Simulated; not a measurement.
# C3H2F: results and run times by method

C3H2F has 6 atoms, and is taken here as neutral and with spin multiplicity 2. A run at the CCSD(T)/def2-TZVPP level (152 basis functions) needed 89 s, on 2 threads of an Arm Neoverse V2. Every run below took under five minutes.

Neighbour distances: C–F 1.30 Å, C–C 1.31 to 1.51 Å, C–H 1.07 to 1.09 Å. Single points, computed with an electronic-structure code. Settings: def2-TZVPP (152 functions); unrestricted. Each one ran with 2 threads of an Arm Neoverse V2.
- PBE-D4: 2.0 s; energy −215.03888 hartree
- r²SCAN-D4: 5.0 s; energy −215.16837 hartree
- B3LYP-D4: 2.7 s; energy −215.28145 hartree
- PBE0-D4: 2.7 s; energy −215.04389 hartree
- ωB97M-V: 9.0 s; energy −215.20293 hartree
- CCSD(T) (4 frozen orbitals): 89 s; energy −214.86167 hartree, correlation energy −0.73311 hartree

No ratio to PBE-D4 is drawn for the higher levels, because of different settings or searches for a lower state.

The CCSD(T) run was launched with `dft run in.yaml --threads 2 --pin off --events-out ev --progress --plain --max-ram 4352MiB`.

Times are wall-clock times, each measured once on a shared host, where other jobs can slow it. The times of the program are those of a development build of December 2026. Unless noted, its times include a search for a lower state from other starts. Results belong to these settings; their convergence is not shown here.
